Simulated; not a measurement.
# C3H12NPSi: results and run times by method

C3H12NPSi (SMILES CCCN[SiH2]P) has 18 atoms, and is taken here as neutral and with spin multiplicity 1. A run at the CCSD(T)/def2-SVP level (152 basis functions) finished in 49 s, on 2 threads of an Intel Xeon at 2.7 GHz.

Neighbour distances include: Si–P 2.28 Å, Si–N 1.74 Å, C–N 1.46 Å, C–C 1.53 Å. Single points, computed with an electronic-structure code. Hardware for each run: 2 threads of an Intel Xeon at 2.7 GHz.

| Method | Basis | Energy (hartree) | Correlation energy (hartree) | Wall time | Notes |
| --- | --- | --- | --- | --- | --- |
| MP2 | def2-TZVPP (376 functions) | −805.84812 | −1.02431 | 23 s | 14 frozen orbitals |
| CCSD(T) | def2-SVP (152 functions) | −805.35007 | −0.94147 | 49 s | 14 frozen orbitals |

No ratio is drawn from the two times, since the runs differ in settings.

Another geometry was used too. Neighbour distances include: Si–P 2.25 Å, Si–N 1.71 Å, C–N 1.44 Å, C–C 1.52 to 1.53 Å. Single point, run with an electronic-structure code. Settings: def2-SVP (152 functions); no search from other starts. r²SCAN-D4 took 3.6 s on 2 threads of an Intel Xeon at 2.7 GHz. Result: energy −806.66445 hartree, HOMO–LUMO gap 5.43 eV.

The CCSD(T)/def2-SVP run was launched with `dft run input.yaml --threads 2 --pin off --max-ram 5220MiB --events-out events.jsonl --progress --plain --runs-dir runs`.

Times are wall-clock times, each measured once on a host shared with other jobs, which makes it rough. The times of the program are those of a development build of December 2026. Unless noted, its times include a search for a lower state from other starts. The results hold for the settings shown, and need not be converged.
